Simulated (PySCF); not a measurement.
How long does PBE0 take for C2H12N4Si3?

C2H12N4Si3 (SMILES CN=C[SiH]1N[SiH2]N[SiH2]N1) has 21 atoms, and is taken here as neutral and with spin multiplicity 1. An NMR calculation at the PBE0/pcSseg-1 level (234 basis functions) took 1.7 min in PySCF, on 1 thread of an Arm Neoverse N1.

Neighbour distances include: Si–N 1.73 to 1.75 Å, Si–C 1.89 Å, C–N 1.27 to 1.43 Å, Si–H 1.49 to 1.50 Å. NMR calculations, run with PySCF 2.14.0 (with in-house routines). Settings: pcSseg-1 (234 functions); density fitting. Each one ran with 1 thread of an Arm Neoverse N1.

Method   Mean C shielding (ppm)  Mean H shielding (ppm)  HOMO–LUMO gap (eV)  Wall time  Notes
PBE0     65.5                    27.14                   6.20                1.7 min    also field gradients
ωB97X-D  65.4                    27.34                   9.93                2.1 min

No ratio is drawn from the two times, since the runs differ in settings.

Each time is the wall time of a single run on a shared host, where other jobs can slow it. The results hold for the settings shown, and need not be converged.
